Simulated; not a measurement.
# Ir4 at 5 levels of theory: results, times and hardware

Ir4 has 4 atoms, and is taken here as neutral and with spin multiplicity 1. A run at the HSE06-D4/def2-TZVP level (160 basis functions) needed 5.5 s, on 4 threads of an Arm Neoverse V1, building on an earlier run. Every run below took under ten seconds.

Neighbour distances: Ir–Ir 2.17 to 2.54 Å. Single points, run with an electronic-structure code. Settings: def2-TZVP (160 functions); no search from other starts; core potential; started from an earlier run. Each run used 4 threads of an Arm Neoverse V1.
- PBE-D4 (also forces): 4.0 s; energy −417.54591 hartree, dipole 0.68 D
- r²SCAN-D4: 8.5 s; energy −417.48406 hartree, HOMO–LUMO gap 0.05 eV
- HF: 9.0 s; energy −413.51159 hartree, HOMO–LUMO gap 6.67 eV
- HSE06-D4: 5.5 s; energy −417.21183 hartree, HOMO–LUMO gap 1.01 eV
- PBE0-D4: 7.5 s; energy −417.20802 hartree, HOMO–LUMO gap 1.79 eV

No ratio to PBE-D4 is drawn for r²SCAN-D4, HSE06-D4 or PBE0-D4, since the runs differ in settings.

The HSE06-D4 run was launched with `dft run in.yaml --threads 4 --pin off --events-out ev --progress --plain --max-ram 3916MiB`.

Each time is the wall time of a single run on a host shared with other jobs, which makes it rough. The times of the program are those of a development build of December 2026. The results hold for the settings shown, and need not be converged.
